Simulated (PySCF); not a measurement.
# C5H7Cl at 3 levels of theory: results, times and hardware

C5H7Cl (SMILES C=CC(Cl)C=C) has 13 atoms, and is taken here as neutral and with spin multiplicity 1. An NMR calculation at the PBE0/pcSseg-1 level (144 basis functions) needed 15 s in PySCF, on 1 thread of an Arm Neoverse V1. Every run below took under a minute.

Neighbour distances: C–Cl 1.82 Å, C–C 1.32 to 1.49 Å, C–H 1.08 to 1.09 Å. NMR calculations, computed with PySCF 2.14.0 (with in-house routines). Settings: density fitting. Each one ran with 1 thread of an Arm Neoverse V1.

| Method | Basis | Mean C shielding (ppm) | Mean H shielding (ppm) | HOMO–LUMO gap (eV) | Wall time | Notes |
| --- | --- | --- | --- | --- | --- | --- |
| OPBE | cc-pVDZ (123 functions) | 85.3 | 26.17 | 4.76 | 11 s | continuum solvent, cyclohexane; also field gradients and a triplet excitation |
| B97-2 | pcSseg-1 (144 functions) | 66.4 | 26.35 | 6.50 | 12 s | also field gradients |
| PBE0 | pcSseg-1 (144 functions) | 64.4 | 26.18 | 6.81 | 15 s |  |

No ratio to OPBE/cc-pVDZ is drawn for B97-2/pcSseg-1 or PBE0/pcSseg-1, since the runs differ in settings.

Times are wall-clock times, each measured once on a shared host, where other jobs can slow it. Results belong to these settings; their convergence is not shown here.
